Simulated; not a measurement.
# Timings for CH2CaNaS: HF and r²SCAN

CH2CaNaS has 6 atoms, and is taken here with a charge of −1 and with spin multiplicity 1. A run at the r²SCAN-D4/def2-SVPD level (108 basis functions) took 4.5 s, on 2 threads of an Arm Neoverse V2. Every run below took under ten seconds.

Neighbour distances include: Ca–S 3.34 Å, Na–Ca 4.11 Å, Na–S 3.01 Å, Ca–C 2.42 Å. No bond of normal length joins CHCaNaS and H, which come within 2.54 Å. Single points, run with an electronic-structure code. Each run used 2 threads of an Arm Neoverse V2.
- r²SCAN-D4 (def2-SVPD, 108 functions; no search from other starts): 4.5 s; energy −1276.85529 hartree
- HF (STO-3G, 38 functions): 0.24 s; energy −1261.12907 hartree

No cost ratio is given, since the runs differ in settings.

The r²SCAN-D4/def2-SVPD run was launched with `dft run input.yaml --threads 2 --pin off --max-ram 4350MiB --events-out events.jsonl --progress --plain --runs-dir runs`.

Times are wall-clock times, each measured once on a host shared with other jobs, which makes it rough. The times of the program are those of a development build of December 2026. Unless noted, its times include a search for a lower state from other starts. Results belong to these settings; their convergence is not shown here.
